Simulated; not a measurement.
# CH4BNOSi at 11 levels of theory: results, times and hardware

CH4BNOSi (SMILES OB1C=N[SiH2]1) has 9 atoms, and is taken here as neutral and with spin multiplicity 1. A run at the CCSD(T)/def2-TZVPP level (222 basis functions) finished in 2.2 min, on 2 threads of an Arm Neoverse V1. Every run below took under five minutes.

Neighbour distances include: Si–N 1.81 Å, B–Si 2.03 Å, B–O 1.34 Å, C–N 1.29 Å. Single points, run with an electronic-structure code. Settings: def2-TZVPP (222 functions). Each one ran with 2 threads of an Arm Neoverse V1.

| Method | Energy (hartree) | Correlation energy (hartree) | HOMO–LUMO gap (eV) | Dipole (D) | Wall time | Notes |
| --- | --- | --- | --- | --- | --- | --- |
| LDA | −482.13337 | – | 2.50 | – | 1.7 s |  |
| revPBE-D4 | −484.82409 | – | 2.69 | – | 2.9 s |  |
| B97M-V | −484.82752 | – | 3.30 | – | 13 s |  |
| r²SCAN-D4 | −484.78599 | – | 3.07 | 3.00 | 7.5 s | also forces |
| HSE06-D4 | −484.56041 | – | 4.33 | – | 4.4 s |  |
| PBE0-D4 | −484.57725 | – | 5.12 | – | 4.3 s |  |
| r²SCANh-D4 | −484.77349 | – | 4.00 | – | 8.0 s |  |
| PBE-QIDH | −484.45428 | – | – | – | 8.0 s | 9 frozen orbitals |
| MP2 | −484.01653 | −0.79449 | – | – | 1.8 s | 9 frozen orbitals; density fitting |
| RPA@PBE | −484.46205 | −1.30040 | – | – | 8.5 s | 9 frozen orbitals |
| CCSD(T) | −484.08653 | −0.86422 | – | – | 2.2 min | 9 frozen orbitals |

At the same numerical settings on the same kind of machine, PBE-QIDH took about 4.7 times as long as LDA, RPA@PBE about 5.0 times and CCSD(T) about 79 times. No ratio to LDA is drawn for r²SCAN-D4 or MP2, since the runs differ in settings.

The CCSD(T) run was launched with `dft run in.yaml --threads 2 --pin off --events-out ev --progress --plain --max-ram 4352MiB`.

Each time is the wall time of a single run on a host shared with other jobs, which makes it rough. The times of the program are those of a development build of December 2026. Unless noted, its times include a search for a lower state from other starts. The results hold for the settings shown, and need not be converged.
